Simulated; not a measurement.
# LiAg6 at 8 levels of theory: results, times and hardware

LiAg6 has 7 atoms, and is taken here with a charge of +1 and with spin multiplicity 1. A run at the RPA@PBE/def2-TZVP level (254 basis functions) took 30 s, on 4 threads of an Arm Neoverse V1, building on an earlier run. Every run below took under a minute.

Neighbour distances: Ag–Ag 2.70 to 2.81 Å, Li–Ag 2.70 to 2.79 Å. Single points, run with an electronic-structure code. Settings: def2-TZVP (254 functions); no search from other starts; core potential; started from an earlier run. Each run used 4 threads of an Arm Neoverse V1.

| Method | Energy (hartree) | Correlation energy (hartree) | HOMO–LUMO gap (eV) | Wall time | Notes |
| --- | --- | --- | --- | --- | --- |
| BLYP-D4 | −889.32150 | – | 1.88 | 7.0 s |  |
| PBE-D4 | −889.56793 | – | 1.93 | 8.5 s | also forces |
| r²SCAN-D4 | −889.79330 | – | 2.08 | 16 s |  |
| BHLYP-D4 | −888.89536 | – | 4.19 | 17 s |  |
| PBE0-D4 | −889.43918 | – | 3.14 | 18 s |  |
| r²SCAN0-D4 | −889.53402 | – | 3.24 | 23 s |  |
| MP2 | −887.11194 | −3.02561 | – | 15 s | no frozen orbitals |
| RPA@PBE | −887.84060 | −3.89139 | – | 30 s | no frozen orbitals |

No ratio to PBE-D4 is drawn for the higher levels, since the runs differ in settings.

The RPA@PBE run was launched with `dft run in.yaml --threads 4 --pin off --events-out ev --progress --plain --max-ram 4787MiB`.

Each time is the wall time of a single run on a host shared with other jobs, which makes it rough. The times of the program are those of a development build of December 2026. The results hold for the settings shown, and need not be converged.
